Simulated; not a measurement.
# CH3BrSn at 2 levels of theory: results, times and hardware

CH3BrSn (SMILES [CH2]=[SnH][Br]) has 6 atoms, and is taken here as neutral and with spin multiplicity 1. A run at the r²SCAN-D4/def2-SVP level (87 basis functions) finished in 3.3 s, on 1 thread of an Arm Neoverse V1.

Neighbour distances: Sn–Br 2.50 Å, Sn–C 2.14 Å, Sn–H 1.94 Å, C–H 1.10 to 1.11 Å. Single points, run with an electronic-structure code. Hardware for each run: 1 thread of an Arm Neoverse V1.
- r²SCAN-D4 (def2-SVP, 87 functions; no search from other starts; core potential): 3.3 s; energy −2827.98887 hartree
- HF (STO-3G, 53 functions): 0.91 s; energy −8546.97823 hartree

No cost ratio is given, since the runs differ in settings.

The r²SCAN-D4/def2-SVP run was launched with `dft run input.yaml --threads 1 --pin off --max-ram 2610MiB --events-out events.jsonl --progress --plain --runs-dir runs`.

Times are wall-clock times, each measured once on a host shared with other jobs, which makes it rough. The program was a development build of December 2026, and later builds may differ in speed. Unless noted, its times include a search for a lower state from other starts. The results hold for the settings shown, and need not be converged.
